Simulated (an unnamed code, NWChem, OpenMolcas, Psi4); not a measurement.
What PBE and CCSD(T) cost for CH2F3Si

CH2F3Si has 7 atoms, and is taken here with a charge of +1 and with spin multiplicity 1. A run at the CCSD(T)/def2-SVP level (84 basis functions) needed 20 s in the unnamed code, on 1 thread of an Arm Neoverse V2.

Neighbour distances: Si–F 1.58 Å, Si–C 1.81 Å, C–H 1.08 Å. Single points, run with the unnamed code. Settings: def2-SVP (84 functions). Each run used 1 thread of an Arm Neoverse V2.

Method   Energy (hartree)  Correlation energy (hartree)  HOMO–LUMO gap (eV)  Wall time  Notes
PBE      −627.22386        –                             1.24                4.8 s
revPBE   −627.53206        –                             1.28                4.8 s
r²SCAN   −627.53615        –                             1.86                9.6 s
HF       −625.70259        –                             14.14               1.6 s
B3LYP    −627.72682        –                             3.45                5.4 s
PBE0     −627.25182        –                             4.00                5.4 s
ωB97M-V  −627.60270        –                             8.79                65 s
B2PLYP   −627.32878        –                             –                   9.3 s      9 frozen orbitals
MP2      −626.44292        −0.74033                      –                   2.0 s      9 frozen orbitals
RPA@PBE  −626.77484        −1.15601                      –                   11 s       9 frozen orbitals
CCSD(T)  −626.48208        −0.77949                      –                   20 s       9 frozen orbitals

With matching settings and hardware, ωB97M-V took about 6.7 times as long as r²SCAN, and MP2 about 0.21 times. A ratio under one can come from fewer iterations or a quieter host. No ratio to r²SCAN is drawn for B2PLYP, RPA@PBE or CCSD(T), because of different settings or searches for a lower state. MP2 gives 95 % of the correlation energy of CCSD(T).

The geometry is the same as above. Single points, computed with Psi4 1.11. Settings: def2-SVP (84 functions).

Method  Energy (hartree)  Correlation energy (hartree)  HOMO–LUMO gap (eV)  Hardware                                              Notes
PBE     −627.22387        –                             1.24                1 thread, Intel Xeon 6975P-C (Granite Rapids)
r²SCAN  −627.53613        –                             1.86                1 thread, Intel Xeon Platinum 8559C (Emerald Rapids)
HF      −625.70259        –                             14.14               1 thread, Intel Xeon 6975P-C (Granite Rapids)         also forces
HSE06   −627.29837        –                             3.21                1 thread, Intel Xeon 6975P-C (Granite Rapids)
B2PLYP  −627.32881        –                             –                   1 thread, Intel Xeon 6975P-C (Granite Rapids)         9 frozen orbitals; density fitting for correlation
MP2     −626.44292        −0.74033                      –                   1 thread, Intel Xeon 6975P-C (Granite Rapids)         9 frozen orbitals
MP3     −626.45389        −0.75130                      –                   1 thread, Intel Xeon 6975P-C (Granite Rapids)         9 frozen orbitals
CCSD    −626.46895        −0.76636                      –                   1 thread, Intel Xeon 6975P-C (Granite Rapids)         9 frozen orbitals

MP2 gives 97 % of the correlation energy of CCSD.

The geometry is the same as above. Single points, run with OpenMolcas 26.06. Settings: def2-SVP (84 functions). Each run used 1 thread of an Intel Xeon at 2.6 GHz (Ice Lake).

Method   Energy (hartree)  Correlation energy (hartree)  HOMO–LUMO gap (eV)  Notes
PBE      −627.22386        –                             1.24
r²SCAN   −627.53615        –                             1.86
HF       −625.70259        –                             14.14
B3LYP    −627.72682        –                             3.45
B2PLYP   −627.32878        –                             –                   9 frozen orbitals
MP2      −626.44292        −0.74033                      –                   9 frozen orbitals
CCSD(T)  −626.48208        −0.77949                      –                   9 frozen orbitals

MP2 gives 95 % of the correlation energy of CCSD(T).

The geometry is the same as above. Single points, computed with NWChem 7.3.0. Settings: def2-SVP (84 functions).

Method   Energy (hartree)  Correlation energy (hartree)  HOMO–LUMO gap (eV)  Hardware                                             Notes
SVWN5    −624.29103        –                             –                   1 thread, Intel Xeon Platinum 8259CL (Cascade Lake)
HF       −625.70259        –                             14.14               1 thread, Intel Xeon 6975P-C (Granite Rapids)
B3LYP    −627.72682        –                             3.45                1 thread, Intel Xeon Platinum 8259CL (Cascade Lake)
MP2      −626.44292        −0.74033                      –                   1 thread, Intel Xeon 6975P-C (Granite Rapids)        9 frozen orbitals
CCSD(T)  −626.48208        −0.77949                      –                   1 thread, Intel Xeon Platinum 8259CL (Cascade Lake)  9 frozen orbitals

MP2 gives 95 % of the correlation energy of CCSD(T).

The CCSD(T) (unnamed code) run was launched with:
    dft run molecule.yaml --threads 1 --pin off --max-ram 3480MiB --events-out events.jsonl --progress --plain --runs-dir runs

Times are wall-clock times, each measured once on a host shared with other jobs, which makes it rough. The times of the unnamed code are those of a development build of December 2026. Unless noted, its times include a search for a lower state from other starts. Results belong to these settings; their convergence is not shown here.
